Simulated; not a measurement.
# W23ReSe48 at 3 levels of theory: results, times and hardware

The system is a supercell of composition W23ReSe48 with a charge of −1 per cell. A run at the HSE06 level (72 atoms, 1×1×1 shifted k mesh) took 44 s, on one NVIDIA H100 GPU and 4 threads of an AMD EPYC 7R13 (Zen 3), building on an earlier run.

Cell: 72 atoms, edges of 11.258, 11.258 and 12.826 Å, angles of 90°, 90° and 120°, 19.55 Å³ per atom. Single points with forces, run with an electronic-structure code. Settings: no spin polarisation. Each run used one NVIDIA H100 GPU and 4 threads of an AMD EPYC 7R13 (Zen 3).
- PBE (plane waves to 420 eV with PAW (an earlier set); 2×2×2 shifted mesh; started from an earlier run; also populations and analysis of states): 16 s; gap 0.15 eV, largest force 0.175 eV/Å
- r²SCAN (plane waves to 500 eV with PAW (an earlier set); 2×2×2 shifted mesh): 7.5 s; gap 0.21 eV, largest force 0.456 eV/Å
- HSE06 (plane waves to 420 eV with PAW (an earlier set); 1×1×1 shifted mesh; started from an earlier run; also populations and analysis of states): 44 s; gap 0.81 eV, largest force 0.713 eV/Å

No ratio to PBE is drawn for r²SCAN or HSE06, since the runs differ in settings.

Times are wall-clock times, each measured once on a host shared with other jobs, which makes it rough. Other jobs may have used the GPU too. The program was a development build of December 2026, and later builds may differ in speed. Gaps lie between the cell's highest filled and lowest empty level on the k mesh. The results hold for the settings shown, and need not be converged.
